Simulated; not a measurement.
# Timings for C8H15NSn: PBE, CCSD(T) and more

C8H15NSn has 25 atoms, and is taken here as neutral and with spin multiplicity 1. A run at the CCSD(T)/def2-TZVP level (419 basis functions) needed 71 s, on one NVIDIA H100 GPU and 2 threads of an AMD EPYC 7R13 (Zen 3), building on an earlier run.

Neighbour distances include: Sn–N 2.08 Å, Sn–C 2.15 to 2.17 Å, C–N 1.45 Å, C–C 1.35 Å. Single points, computed with an electronic-structure code. Settings: no search from other starts. Each run used one NVIDIA H100 GPU and 2 threads of an AMD EPYC 7R13 (Zen 3).

| Method | Basis | Energy (hartree) | Correlation energy (hartree) | HOMO–LUMO gap (eV) | Dipole (D) | Wall time | Notes |
| --- | --- | --- | --- | --- | --- | --- | --- |
| PBE-D4 | def2-TZVP (419 functions) | −582.47530 | – | 2.96 | – | 2.0 s | density fitting; core potential; started from an earlier run |
| r²SCAN-D4 | def2-TZVP (419 functions) | −582.81383 | – | 3.37 | 0.88 | 3.0 s | density fitting; core potential; started from an earlier run; also forces |
| HF | STO-3G (87 functions) | −6324.91865 | – | 14.58 | – | 2.2 s |  |
| HSE06-D4 | def2-TZVP (419 functions) | −582.49916 | – | 4.43 | – | 3.2 s | density fitting; core potential; started from an earlier run |
| PBE0-D4 | def2-TZVP (419 functions) | −582.52394 | – | 5.21 | 0.91 | 2.6 s | density fitting; core potential; started from an earlier run; also forces |
| RPA@PBE | def2-TZVP (419 functions) | −582.31899 | −2.93155 | – | – | 4.5 s | 13 frozen orbitals; core potential; started from an earlier run |
| CCSD(T) | def2-TZVP (419 functions) | −581.48766 | −1.99061 | – | – | 71 s | 13 frozen orbitals; core potential; started from an earlier run |

No ratio to PBE-D4/def2-TZVP is drawn for the higher levels, because of different settings or a start from an earlier run.

The CCSD(T)/def2-TZVP run was launched with `dft run in.yaml --threads 2 --pin off --events-out ev --progress --plain --max-ram 22528MiB --backend cuda --devices 0, --max-vram 18GiB`.

Each time is the wall time of a single run on a host shared with other jobs, which makes it rough. Other jobs may have used the GPU too. The program was a development build of December 2026, and later builds may differ in speed. Results belong to these settings; their convergence is not shown here.
